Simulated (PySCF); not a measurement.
# C6H8O2Si at 3 levels of theory: results, times and hardware

C6H8O2Si (SMILES Oc1ccc(O[SiH3])cc1) has 17 atoms, and is taken here as neutral and with spin multiplicity 1. A TDDFT calculation at the PBE0/def2-SVPD level (254 basis functions) took 36 s in PySCF, on 1 thread of an Intel Xeon 6975P-C (Granite Rapids).

Neighbour distances include: Si–O 1.62 Å, C–O 1.35 to 1.36 Å, C–C 1.38 to 1.39 Å, Si–H 1.45 to 1.47 Å. TDDFT calculations with polarisability, computed with PySCF 2.14.0 (with in-house routines). Settings: density fitting. Each run used 1 thread of an Intel Xeon 6975P-C (Granite Rapids).
- OLYP (def2-SVPD, 254 functions; 1 singlet; Tamm–Dancoff; continuum solvent, chloroform): 28 s; lowest singlet excitation 4.57 eV, HOMO–LUMO gap 3.90 eV
- LC-ωPBE (pcSseg-0, 101 functions; 3 singlets and 2 triplets; Tamm–Dancoff): 11 s; lowest singlet excitation 5.35 eV, HOMO–LUMO gap 10.37 eV
- PBE0 (def2-SVPD, 254 functions; 6 singlets and 2 triplets): 36 s; lowest singlet excitation 4.79 eV, HOMO–LUMO gap 5.72 eV

No ratio to OLYP/def2-SVPD is drawn for LC-ωPBE/pcSseg-0 or PBE0/def2-SVPD, since the runs differ in settings.

Each time is the wall time of a single run on a shared host, where other jobs can slow it. The results hold for the settings shown, and need not be converged.
